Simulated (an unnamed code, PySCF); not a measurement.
# Timings for C3H9BSi: r²SCAN and more

C3H9BSi (SMILES BC([SiH3])C=C) has 14 atoms, and is taken here as neutral and with spin multiplicity 1.

Neighbour distances include: Si–C 1.94 Å, C–C 1.32 to 1.49 Å, B–C 1.55 Å, Si–H 1.46 to 1.47 Å. Single points, computed with the unnamed code. Each run used 2 threads of an Intel Xeon 6975P-C (Granite Rapids).
- r²SCAN-D4 (def2-SVP, 119 functions; no search from other starts): 1.1 s; energy −433.69908 hartree
- HF (STO-3G, 38 functions): 0.14 s; energy −427.38033 hartree

No ratio is drawn from the two times, since the runs differ in settings.

Another geometry was used too. Neighbour distances include: Si–C 1.94 Å, C–C 1.32 to 1.49 Å, B–C 1.54 Å, Si–H 1.46 Å. NMR calculation with field gradients, run with PySCF 2.14.0 (with in-house routines). Settings: pcSseg-1 (137 functions); density fitting; PBE0. Result: mean C shielding 81.0 ppm, mean H shielding 26.50 ppm, HOMO–LUMO gap 5.68 eV.

The r²SCAN-D4/def2-SVP run was launched with `dft run input.yaml --threads 2 --pin off --max-ram 4350MiB --events-out events.jsonl --progress --plain --runs-dir runs`.

Times are wall-clock times, each measured once on a shared host, where other jobs can slow it. The unnamed code was a development build of December 2026, and later builds may differ in speed. Unless noted, its times include a search for a lower state from other starts. The results hold for the settings shown, and need not be converged.
